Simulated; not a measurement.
# The cost of calculations on AlH3F2

AlH3F2 has 6 atoms, and is taken here as neutral and with spin multiplicity 1. A geometry optimisation at the BHLYP-D4/def2-mTZVP level (69 basis functions) finished in 48 s, on 1 thread of an Arm Neoverse V1. Every run below took under a minute.

Neighbour distances at the start: Al–F 1.64 Å, Al–H 1.56 to 1.57 Å, F–H 0.92 Å. No bond of normal length joins AlH2F and HF, which come within 1.86 Å. Geometry optimisation, run with an electronic-structure code. Settings: def2-mTZVP (69 functions). BHLYP-D4 took 48 s on 1 thread of an Arm Neoverse V1. Result: energy −444.00588 hartree, dipole 1.77 D.

Neighbour distances at the start: Al–F 1.67 Å, Al–H 1.58 to 1.59 Å, F–H 0.94 Å. No bond of normal length joins AlH2F and HF, which come within 1.86 Å. Geometry optimisation, run with an electronic-structure code. Settings: 6-31G* (55 functions). PBE took 20 s on 1 thread of an Intel Xeon Platinum 8488C (Sapphire Rapids). Result: energy −443.66279 hartree, dipole 1.31 D.

The BHLYP-D4/def2-mTZVP run was launched with `dft run input.yaml --threads 1 --pin off --max-ram 2048MiB --backend cpu --events-out ev --progress --plain --runs-dir out`.

Times are wall-clock times, each measured once on a shared host, where other jobs can slow it. The program was a development build of December 2026, and later builds may differ in speed. Unless noted, its times include a search for a lower state from other starts. Results belong to these settings; their convergence is not shown here.
